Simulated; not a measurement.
The cost of calculations on In4Cl

The system is a crystal of composition In4Cl. A run at the r²SCAN level (5 atoms, 10×10×4 k mesh) took 78 s, on 1 thread of an Arm Neoverse V1. Every run below took under five minutes.

Cell: 5 atoms, space group C2/m, edges of 3.483, 3.483 and 12.939 Å, angles of 91.4°, 91.4° and 61.2°, 27.48 Å³ per atom. Single points with forces and stress, run with an electronic-structure code. Settings: a 10×10×4 k mesh; no spin polarisation. Each one ran with 1 thread of an Arm Neoverse V1.

Method  Basis        Gap (eV)  Pressure (GPa)  Largest force (eV/Å)  Wall time  Notes
PBE     PAW, 420 eV  none      0.0             0.009                 2.2 min    also bands on a path, DOS, Bader charges, populations and fields on a grid
r²SCAN  PAW, 500 eV  none      −1.4            0.025                 78 s

No ratio is drawn from the two times, since the runs differ in settings.

The r²SCAN run was launched with:
    dft run input.yaml --threads 1 --pin off --max-ram 2560MiB --backend cpu --events-out ev --progress --plain --runs-dir out

Times are wall-clock times, each measured once on a host shared with other jobs, which makes it rough. The times of the program are those of a development build of December 2026. The results hold for the settings shown, and need not be converged.
